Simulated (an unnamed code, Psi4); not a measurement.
# InHIF at 12 levels of theory: results, times and hardware

InHIF has 4 atoms, and is taken here with a charge of +1 and with spin multiplicity 2. A run at the CCSD(T)/def2-SVPD level (98 basis functions) took 1.7 min in the unnamed code, on 1 thread of an AMD EPYC 9R45 (Zen 5).

Neighbour distances: In–I 2.63 Å, In–F 1.94 Å, In–H 1.70 Å. Single points, run with the unnamed code. Settings: def2-SVPD (98 functions); unrestricted; core potential. Hardware for each run: 1 thread of an AMD EPYC 9R45 (Zen 5).

| Method | Energy (hartree) | Correlation energy (hartree) | Wall time | Notes |
| --- | --- | --- | --- | --- |
| BLYP | −587.80463 | – | 11 s |  |
| PBE | −587.80187 | – | 10 s |  |
| r²SCAN | −588.04763 | – | 31 s |  |
| HF | −585.54173 | – | 8.7 s |  |
| B3LYP | −588.06328 | – | 17 s |  |
| CAM-B3LYP | −587.85822 | – | 17 s |  |
| PBE0 | −587.81918 | – | 15 s |  |
| MP2 | −585.93116 | −0.38943 | 9.3 s | 9 frozen orbitals |
| CCSD(T) | −585.96266 | −0.42094 | 1.7 min | 9 frozen orbitals |

No ratio to PBE is drawn for the higher levels, because of different settings or searches for a lower state. MP2 gives 93 % of the correlation energy of CCSD(T).

The geometry is the same as above. Single points, run with Psi4 1.11. Settings: def2-SVPD (98 functions); unrestricted; core potential. Hardware for each run: 1 thread of an Intel Xeon Platinum 8488C (Sapphire Rapids).

| Method | Energy (hartree) | Correlation energy (hartree) | Notes |
| --- | --- | --- | --- |
| TPSSh | −587.74053 | – |  |
| DSD-PBEP86 | −586.80881 | – | 9 frozen orbitals; density fitting for correlation |
| MP3 | −585.94097 | −0.39925 | 9 frozen orbitals |

No ratio to TPSSh is drawn for DSD-PBEP86 or MP3, since the runs differ in settings.

The CCSD(T) run was launched with `dft run molecule.yaml --threads 1 --pin off --max-ram 2610MiB --events-out events.jsonl --progress --plain --runs-dir runs`.

Each time is the wall time of a single run on a host shared with other jobs, which makes it rough. The times of the unnamed code are those of a development build of December 2026. Unless noted, its times include a search for a lower state from other starts. Results belong to these settings; their convergence is not shown here.
